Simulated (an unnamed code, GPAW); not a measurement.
# Zn5: results and run times by method

The system is a slab of composition Zn5. A run at the r²SCAN level (5 atoms, 12×12×1 k mesh) needed 9.2 min in GPAW, on 1 thread of an Arm Neoverse V2.

Cell: 5 atoms, edges of 2.617, 2.619 and 24.717 Å, angles of 90°, 90° and 120°. Single points with forces, run with GPAW 26.7.0. Settings: plane waves to 450 eV with PAW; a 12×12×1 k mesh; no spin polarisation. Each run used 1 thread of an Arm Neoverse V2.

| Method | Gap (eV) | Largest force (eV/Å) | Wall time |
| --- | --- | --- | --- |
| PBE | none | 0.171 | 3.9 min |
| r²SCAN | none | 0.066 | 9.2 min |

On like hardware and at like settings, r²SCAN took about 2.3 times as long as PBE.

Another structure of this composition, at the start: 5 atoms, edges of 2.595, 2.595 and 24.981 Å, angles of 90°, 90° and 120°. Relaxation of the atoms, computed with the unnamed code. Settings: plane waves to 500 eV with PAW; a 15×15×1 k mesh; no spin polarisation. r²SCAN result: no gap.

The r²SCAN (GPAW) run was launched with `OMP_NUM_THREADS=1 python run.py`.

Each time is the wall time of a single run on a shared host, where other jobs can slow it. The results hold for the settings shown, and need not be converged.
